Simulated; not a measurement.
# What PBE and MP2 cost for C10H12S2W

C10H12S2W has 25 atoms, and is taken here as neutral and with spin multiplicity 3, which need not be its ground state. A run at the MP2/def2-SVP level (268 basis functions) took 31 s, on 4 threads of an Intel Xeon Platinum 8259CL (Cascade Lake), building on an earlier run.

Neighbour distances include: W–S 2.42 to 2.43 Å, W–C 2.24 to 2.90 Å, C–C 1.40 to 1.45 Å, S–H 1.37 Å. Single points, computed with an electronic-structure code. Settings: def2-SVP (268 functions); unrestricted; no search from other starts; core potential; started from an earlier run. Each one ran with 4 threads of an Intel Xeon Platinum 8259CL (Cascade Lake).
- BLYP-D4: 13 s; energy −1251.10882 hartree
- PBE-D4: 14 s; energy −1250.50845 hartree
- r²SCAN-D4: 30 s; energy −1251.04694 hartree
- PBE0-D4: 24 s; energy −1250.56409 hartree
- r²SCANh-D4: 34 s; energy −1251.00227 hartree
- MP2 (20 frozen orbitals): 31 s; energy −1248.55082 hartree, correlation energy −1.97592 hartree

No ratio to PBE-D4 is drawn for the higher levels, because of a start from an earlier run.

The MP2 run was launched with `dft run in.yaml --threads 4 --pin off --events-out ev --progress --plain --max-ram 6963MiB`.

Times are wall-clock times, each measured once on a host shared with other jobs, which makes it rough. The times of the program are those of a development build of December 2026. The results hold for the settings shown, and need not be converged.
